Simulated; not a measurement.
# Timings for CSi4: PBE, PBE0 and more

CSi4 has 5 atoms, and is taken here with a charge of −1 and with spin multiplicity 2. A run at the PBE0-D4/def2-TZVPD level (209 basis functions) needed 9.5 s, on 4 threads of an Arm Neoverse V1.

Neighbour distances: Si–Si 2.34 to 2.40 Å, Si–C 1.78 to 2.17 Å. Single points, run with an electronic-structure code. Settings: def2-TZVPD (209 functions); unrestricted; no search from other starts. Each run used 4 threads of an Arm Neoverse V1.

| Method | Energy (hartree) | Wall time | Notes |
| --- | --- | --- | --- |
| PBE-D4 | −1195.46547 | 7.0 s | started from an earlier run |
| r²SCAN-D4 | −1195.94632 | 26 s | started from an earlier run |
| PBE0-D4 | −1195.55155 | 9.5 s |  |

No ratio to PBE-D4 is drawn for r²SCAN-D4 or PBE0-D4, because of different settings or a start from an earlier run. The highest filled level lies above zero in at least one run, where the extra charge is then held only by the finite basis.

The PBE0-D4 run was launched with `dft run in.yaml --threads 4 --pin off --events-out ev --progress --plain --max-ram 4787MiB`.

Each time is the wall time of a single run on a host shared with other jobs, which makes it rough. The times of the program are those of a development build of December 2026. The results hold for the settings shown, and need not be converged.
